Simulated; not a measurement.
# CH4BIMg: results and run times by method

CH4BIMg has 8 atoms, and is taken here as neutral and with spin multiplicity 1. A run at the r²SCAN-D4/def2-SVP level (92 basis functions) took 6.9 s, on 1 thread of an AMD EPYC (Zen 3). Every run below took under ten seconds.

Neighbour distances include: Mg–I 3.17 Å, B–I 2.19 Å, Mg–B 2.11 Å, B–C 1.57 Å. Single points, run with an electronic-structure code. Each one ran with 1 thread of an AMD EPYC (Zen 3).

| Method | Basis | Energy (hartree) | Wall time | Notes |
| --- | --- | --- | --- | --- |
| r²SCAN-D4 | def2-SVP (92 functions) | −563.04491 | 6.9 s | no search from other starts; core potential |
| HF | STO-3G (50 functions) | −7111.89437 | 1.6 s |  |

No cost ratio is given, since the runs differ in settings.

The r²SCAN-D4/def2-SVP run was launched with `dft run input.yaml --threads 1 --pin off --max-ram 2610MiB --events-out events.jsonl --progress --plain --runs-dir runs`.

Times are wall-clock times, each measured once on a host shared with other jobs, which makes it rough. The times of the program are those of a development build of December 2026. Unless noted, its times include a search for a lower state from other starts. The results hold for the settings shown, and need not be converged.
